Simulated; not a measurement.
Timings for CH4AlNS: BLYP, CCSD(T) and more

CH4AlNS has 8 atoms, and is taken here as neutral and with spin multiplicity 1. A run at the CCSD(T)/def2-TZVPP level (202 basis functions) finished in 61 s, on 2 threads of an Arm Neoverse V1. Every run below took under five minutes.

Neighbour distances include: Al–S 2.35 Å, C–S 1.69 Å, Al–C 1.97 Å, C–N 1.31 Å. Single points, run with an electronic-structure code. Hardware for each run: 2 threads of an Arm Neoverse V1.

Method     Basis                       Energy (hartree)  Correlation energy (hartree)  HOMO–LUMO gap (eV)  Dipole (D)  Wall time  Notes
BLYP-D4    def2-TZVPP (202 functions)  −735.93150        –                             3.67                –           2.7 s
revPBE-D4  def2-TZVPP (202 functions)  −735.81782        –                             3.67                –           2.5 s
B97M-V     def2-TZVPP (202 functions)  −735.78940        –                             4.21                –           11 s
r²SCAN-D4  def2-TZVPP (202 functions)  −735.84426        –                             4.03                4.46        6.0 s      also forces
HSE06-D4   def2-TZVPP (202 functions)  −735.57069        –                             4.98                –           3.8 s
LC-ωPBE    def2-TZVPP (202 functions)  −735.68441        –                             10.64               –           3.2 s
PBE0-D4    def2-TZVPP (202 functions)  −735.58944        –                             5.76                –           3.5 s
PBE-QIDH   def2-TZVPP (202 functions)  −735.39248        –                             –                   –           6.5 s      12 frozen orbitals
MP2        def2-QZVPP (374 functions)  −734.84394        −0.66380                      –                   –           20 s       12 frozen orbitals
RPA@PBE    def2-TZVPP (202 functions)  −735.14696        −1.04193                      –                   –           6.0 s      12 frozen orbitals
CCSD(T)    def2-TZVPP (202 functions)  −734.84294        −0.68528                      –                   –           61 s       12 frozen orbitals

With matching settings and hardware, PBE-QIDH/def2-TZVPP took about 2.4 times as long as BLYP-D4/def2-TZVPP, RPA@PBE/def2-TZVPP about 2.2 times and CCSD(T)/def2-TZVPP about 23 times. No ratio to BLYP-D4/def2-TZVPP is drawn for r²SCAN-D4/def2-TZVPP or MP2/def2-QZVPP, since the runs differ in settings.

The CCSD(T)/def2-TZVPP run was launched with:
    dft run in.yaml --threads 2 --pin off --events-out ev --progress --plain --max-ram 4352MiB

Times are wall-clock times, each measured once on a shared host, where other jobs can slow it. The program was a development build of December 2026, and later builds may differ in speed. Unless noted, its times include a search for a lower state from other starts. Results belong to these settings; their convergence is not shown here.
